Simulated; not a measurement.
What HF and r²SCAN cost for C4H5N3O

C4H5N3O (SMILES C=Nc1ncc(N)o1) has 13 atoms, and is taken here as neutral and with spin multiplicity 1. A run at the r²SCAN-D4/def2-SVP level (137 basis functions) needed 1.7 s, on 4 threads of an Arm Neoverse V1. Every run below took under ten seconds.

Neighbour distances include: C–O 1.34 to 1.37 Å, C–N 1.27 to 1.37 Å, C–C 1.38 Å, N–H 1.01 Å. Single points, run with an electronic-structure code. Each one ran with 4 threads of an Arm Neoverse V1.

Method     Basis                     Energy (hartree)  Wall time  Notes
r²SCAN-D4  def2-SVP (137 functions)  −394.37001        1.7 s      no search from other starts
HF         STO-3G (45 functions)     −387.51740        0.18 s

No cost ratio is given, since the runs differ in settings.

The r²SCAN-D4/def2-SVP run was launched with:
    dft run input.yaml --threads 4 --pin off --max-ram 7830MiB --events-out events.jsonl --progress --plain --runs-dir runs

Times are wall-clock times, each measured once on a host shared with other jobs, which makes it rough. The times of the program are those of a development build of December 2026. Unless noted, its times include a search for a lower state from other starts. Results belong to these settings; their convergence is not shown here.
